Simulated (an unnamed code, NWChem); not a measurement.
C2H6Mn at 11 levels of theory: results, times and hardware

C2H6Mn has 9 atoms, and is taken here as neutral and with spin multiplicity 6, which need not be its ground state. A run at the CCSD(T)/def2-TZVP level (143 basis functions) took 75 s in the unnamed code, on 4 threads of an Arm Neoverse V1, building on an earlier run.

Neighbour distances: Mn–C 2.06 Å, C–H 1.10 Å. Single points, run with the unnamed code. Settings: def2-TZVP (143 functions); unrestricted; no search from other starts; started from an earlier run. Hardware for each run: 4 threads of an Arm Neoverse V1.

Method     Energy (hartree)  Correlation energy (hartree)  Dipole (D)  Wall time  Notes
PBE-D4     −1230.47794       –                             –           1.9 s
revPBE-D4  −1230.72173       –                             –           1.9 s
r²SCAN-D4  −1230.76684       –                             0.07        4.4 s      also forces
BHLYP-D4   −1230.76455       –                             –           3.2 s
PBE0-D4    −1230.52441       –                             –           2.3 s
ωB97M-V    −1230.70360       –                             –           8.0 s
RPA@PBE    −1230.19702       −1.18853                      –           3.1 s      7 frozen orbitals
CCSD(T)    −1229.86583       −0.78789                      –           75 s       7 frozen orbitals

No ratio to PBE-D4 is drawn for the higher levels, because of different settings or a start from an earlier run.

Another geometry was used too. Neighbour distances: Mn–C 2.07 Å, C–H 1.09 to 1.15 Å. Single points, run with NWChem 7.3.0. Settings: unrestricted. Each one ran with 1 thread of an AMD EPYC 9R45 (Zen 5).

Method  Basis                      Energy (hartree)  Dipole (D)  Notes
HF      def2-SVP (89 functions)    −1228.77735       –           also forces
PBE0    def2-SVP (89 functions)    −1230.22528       3.54        also forces
B2PLYP  def2-SVPD (122 functions)  −1230.21350       –           7 frozen orbitals

No ratio to HF/def2-SVP is drawn for PBE0/def2-SVP or B2PLYP/def2-SVPD, since the runs differ in settings.

The CCSD(T)/def2-TZVP run was launched with:
    dft run in.yaml --threads 4 --pin off --events-out ev --progress --plain --max-ram 3916MiB

Times are wall-clock times, each measured once on a shared host, where other jobs can slow it. The times of the unnamed code are those of a development build of December 2026. Results belong to these settings; their convergence is not shown here.
